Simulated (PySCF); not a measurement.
# How long does WP04 take for C5H8ClF?

C5H8ClF (SMILES CC(C)C=C(F)Cl) has 15 atoms, and is taken here as neutral and with spin multiplicity 1. An NMR calculation at the WP04/pcSseg-1 level (166 basis functions) took 46 s in PySCF, on 1 thread of an Intel Xeon at 2.5 GHz.

Neighbour distances: C–Cl 1.72 Å, C–F 1.32 Å, C–C 1.33 to 1.53 Å, C–H 1.09 to 1.10 Å. NMR calculations, computed with PySCF 2.14.0 (with in-house routines). Settings: pcSseg-1 (166 functions); density fitting. Hardware for each run: 1 thread of an Intel Xeon at 2.5 GHz.

| Method | Mean C shielding (ppm) | Mean H shielding (ppm) | HOMO–LUMO gap (eV) | Wall time | Notes |
| --- | --- | --- | --- | --- | --- |
| WP04 | 99.8 | 29.85 | 6.39 | 46 s | continuum solvent, chloroform |
| mPW1PW91 | 112.7 | 29.66 | 7.45 | 46 s |  |

No cost ratio is given, since the runs differ in settings.

Each time is the wall time of a single run on a shared host, where other jobs can slow it. Results belong to these settings; their convergence is not shown here.
